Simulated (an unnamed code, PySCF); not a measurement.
# The cost of calculations on C3H10Si2

C3H10Si2 (SMILES C1C[SiH2][SiH2]C1) has 15 atoms, and is taken here as neutral and with spin multiplicity 1. A run at the CCSD(T)/def2-TZVPP level (317 basis functions) needed 20 min in the unnamed code, on 4 threads of an Arm Neoverse V1.

Neighbour distances include: Si–Si 2.34 Å, Si–C 1.90 Å, C–C 1.53 Å, Si–H 1.49 Å. Single points, computed with the unnamed code. Each run used 4 threads of an Arm Neoverse V1.

| Method | Basis | Energy (hartree) | Correlation energy (hartree) | HOMO–LUMO gap (eV) | Dipole (D) | Wall time | Notes |
| --- | --- | --- | --- | --- | --- | --- | --- |
| PBE-D4 | def2-TZVPP (317 functions) | −698.92176 | – | 5.69 | 1.29 | 4.5 s | also forces |
| r²SCAN-D4 | def2-TZVPP (317 functions) | −699.25924 | – | 6.22 | 1.27 | 9.0 s | also forces |
| PBE0-D4 | def2-TZVPP (317 functions) | −699.00538 | – | 7.58 | – | 6.0 s |  |
| ωB97M-V | def2-TZVPP (317 functions) | −699.26380 | – | 11.17 | 1.12 | 22 s | also forces |
| ωB97X-V | def2-TZVPP (317 functions) | −699.26541 | – | 11.72 | – | 14 s |  |
| B2PLYP | def2-TZVPP (317 functions) | −699.02108 | – | – | – | 11 s | 13 frozen orbitals |
| MP2 | def2-QZVPP (611 functions) | −698.19667 | −0.82020 | – | – | 51 s | 13 frozen orbitals |
| CCSD(T) | def2-TZVPP (317 functions) | −698.22434 | −0.87094 | – | – | 20 min | 13 frozen orbitals |

With matching settings and hardware, r²SCAN-D4/def2-TZVPP took about 2.0 times as long as PBE-D4/def2-TZVPP, and ωB97M-V/def2-TZVPP about 4.8 times. No ratio to PBE-D4/def2-TZVPP is drawn for the other higher levels, since the runs differ in settings.

Another geometry was used too. Neighbour distances include: Si–Si 2.35 Å, Si–C 1.91 Å, C–C 1.54 Å, Si–H 1.50 Å. NMR calculations, computed with PySCF 2.14.0 (with in-house routines). Settings: pcSseg-1 (149 functions); density fitting. Each one ran with 1 thread of an Arm Neoverse V2.

| Method | Mean C shielding (ppm) | Mean H shielding (ppm) | HOMO–LUMO gap (eV) |
| --- | --- | --- | --- |
| PBE | 160.9 | 28.91 | 5.86 |
| B3LYP | 161.1 | 29.23 | 7.39 |

The CCSD(T)/def2-TZVPP run was launched with `dft run in.yaml --threads 4 --pin off --events-out ev --progress --plain --max-ram 10444MiB`.

Times are wall-clock times, each measured once on a host shared with other jobs, which makes it rough. The unnamed code was a development build of December 2026, and later builds may differ in speed. Unless noted, its times include a search for a lower state from other starts. The results hold for the settings shown, and need not be converged.
